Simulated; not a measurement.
# Timings for C2InO2: r²SCAN, CCSD(T) and more

C2InO2 (SMILES O=[C-][C-]1[O][In+]1) has 5 atoms, and is taken here with a charge of −1 and with spin multiplicity 1. A run at the CCSD(T)/def2-SVPD level (118 basis functions) needed 23 s, on 2 threads of an Arm Neoverse V1.

Neighbour distances: In–O 2.26 Å, In–C 2.23 Å, C–O 1.22 to 1.35 Å, C–C 1.29 Å. Single points, computed with an electronic-structure code. Settings: core potential. Each one ran with 2 threads of an Arm Neoverse V1.

| Method | Basis | Energy (hartree) | Correlation energy (hartree) | HOMO–LUMO gap (eV) | Wall time | Notes |
| --- | --- | --- | --- | --- | --- | --- |
| PBE0 | def2-TZVPD (210 functions) | −416.64433 | – | 2.49 | 7.2 s | also forces |
| MP2 | def2-TZVPPD (210 functions) | −415.79087 | −1.07059 | – | 6.9 s | 8 frozen orbitals |
| CCSD(T) | def2-SVPD (118 functions) | −415.24298 | −0.78518 | – | 23 s | 8 frozen orbitals |

No ratio to PBE0/def2-TZVPD is drawn for MP2/def2-TZVPPD or CCSD(T)/def2-SVPD, since the runs differ in settings.

Another geometry was used too. Neighbour distances: In–O 2.13 Å, In–C 2.30 Å, C–O 1.24 to 1.37 Å, C–C 1.26 Å. Single point, computed with an electronic-structure code. Settings: def2-SVPD (118 functions); no search from other starts; core potential. r²SCAN-D4 took 2.1 s on 2 threads of an Arm Neoverse V1. Result: energy −416.58750 hartree.

The CCSD(T)/def2-SVPD run was launched with `dft run input.yaml --threads 2 --pin off --max-ram 4350MiB --events-out events.jsonl --progress --plain --runs-dir runs`.

Each time is the wall time of a single run on a host shared with other jobs, which makes it rough. The program was a development build of December 2026, and later builds may differ in speed. Unless noted, its times include a search for a lower state from other starts. The results hold for the settings shown, and need not be converged.
